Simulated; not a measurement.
# Hf3SiO8: results and run times by method

The system is a crystal of composition Hf3SiO8. A run at the HSE06 level (12 atoms, 4×4×4 k mesh) needed 49 s, on 8 threads of an Intel Xeon Platinum 8259CL (Cascade Lake). Every run below took under a minute.

Cell: 12 atoms, space group Pm-3m, edges of 4.944 Å, angles of 90°, 10.07 Å³ per atom. Single points with forces and stress, run with an electronic-structure code. Settings: no spin polarisation.

| Method | Basis | k mesh | Gap (eV) | Pressure (GPa) | Largest force (eV/Å) | Wall time | Hardware |
| --- | --- | --- | --- | --- | --- | --- | --- |
| PBEsol | PAW (an earlier set), 420 eV | 4×4×4 | none | 0.0 | 0.003 | 2.5 s | 3 threads, Intel Xeon at 2.3 GHz |
| r²SCAN | PAW (an earlier set), 500 eV | 8×8×8 | 0.12 | 1.3 | 0.053 | 2.9 s | 8 threads, AMD EPYC 9R45 (Zen 5) |
| HSE06 | PAW (an earlier set), 420 eV | 4×4×4 | 0.95 | 0.2 | 0.126 | 49 s | 8 threads, Intel Xeon Platinum 8259CL (Cascade Lake) |

No ratio to PBEsol is drawn for r²SCAN or HSE06, since the runs differ in hardware or settings. HSE06 gives a gap of 0.95 eV where PBEsol gives none.

Starting cell: 12 atoms, space group Pm-3m, edges of 5.032 Å, angles of 90°, 10.62 Å³ per atom. Relaxations of cell and atoms, run with an electronic-structure code. Settings: a 4×4×4 k mesh; no spin polarisation. Hardware for each run: 8 threads of an Intel Xeon Platinum 8488C (Sapphire Rapids).

| Method | Basis | Relaxed volume (Å³/atom) | Gap (eV) | Wall time |
| --- | --- | --- | --- | --- |
| PBE | PAW (an earlier set), 420 eV | 10.40 | none | 6.5 s |
| r²SCAN | PAW (an earlier set), 500 eV | 10.12 | 0.11 | 17 s |

No ratio is drawn from the two times, since the runs differ in settings.

The HSE06 run was launched with `dft run input.yaml --threads 8 --pin off --max-ram 22528MiB --backend cpu --events-out ev --progress --plain --runs-dir out`.

Times are wall-clock times, each measured once on a host shared with other jobs, which makes it rough. The program was a development build of December 2026, and later builds may differ in speed. Gaps are read on the k mesh, which can miss the band edges. Results belong to these settings; their convergence is not shown here.
